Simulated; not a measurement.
# How long does PBE0 take for C6H6OS?

C6H6OS (SMILES Oc1ccccc1S) has 14 atoms, and is taken here as neutral and with spin multiplicity 3, which need not be its ground state. A run at the PBE0/def2-SVPD level (218 basis functions) finished in 1.8 min, on 2 threads of an Arm Neoverse N1.

Neighbour distances include: C–S 1.80 Å, C–O 1.35 Å, C–C 1.39 to 1.41 Å, S–H 1.36 Å. Single point, run with an electronic-structure code. Settings: def2-SVPD (218 functions); unrestricted. PBE0 took 1.8 min on 2 threads of an Arm Neoverse N1. Result: energy −704.70658 hartree.

Another geometry was used too. Neighbour distances include: C–S 1.78 Å, C–O 1.35 Å, C–C 1.38 to 1.40 Å, S–H 1.33 Å. Single point, run with an electronic-structure code. Settings: def2-SVP (146 functions); unrestricted; no search from other starts. r²SCAN-D4 took 27 s on 2 threads of an Arm Neoverse N1. Result: energy −704.97272 hartree.

The PBE0/def2-SVPD run was launched with `dft run input.yaml --threads 2 --pin off --max-ram 5220MiB --events-out events.jsonl --progress --plain --runs-dir runs`.

Each time is the wall time of a single run on a host shared with other jobs, which makes it rough. The times of the program are those of a development build of December 2026. Unless noted, its times include a search for a lower state from other starts. The results hold for the settings shown, and need not be converged.
